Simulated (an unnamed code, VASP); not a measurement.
# Timings for Mg2ZnS3: PBE and r²SCAN

The system is a periodic cell of composition Mg2ZnS3. A run at the r²SCAN level (6 atoms, 12×12×12 k mesh) finished in 85 s in the unnamed code, on 1 thread of an Intel Xeon Platinum 8375C (Ice Lake).

Starting cell: 12 atoms, space group P1, edges of 3.750, 6.468 and 9.414 Å, angles of 95.6°, 100.7° and 89.3°, 18.61 Å³ per atom. Relaxation of cell and atoms, computed with VASP 6.6.1. Settings: plane waves to 600 eV with PAW (Mg, S, Zn); a 4×2×4 k mesh; no spin polarisation; PBE. Result: relaxed volume 19.19 Å³/atom, gap 2.05 eV.

Another cell: 6 atoms, space group R3m, edges of 9.559 Å, angles of 22.8°, 19.16 Å³ per atom. Single point with forces and stress, computed with the unnamed code. Settings: plane waves to 500 eV with PAW; a 12×12×12 k mesh; no spin polarisation. r²SCAN took 85 s on 1 thread of an Intel Xeon Platinum 8375C (Ice Lake). Result: gap 2.64 eV, pressure −1.5 GPa, largest force 0.136 eV/Å.

The r²SCAN run was launched with `dft run input.yaml --threads 1 --pin off --max-ram 2560MiB --backend cpu --events-out ev --progress --plain --runs-dir out`.

Each time is the wall time of a single run on a shared host, where other jobs can slow it. The times of the unnamed code are those of a development build of December 2026. Gaps are read on the k mesh, which can miss the band edges. The results hold for the settings shown, and need not be converged.
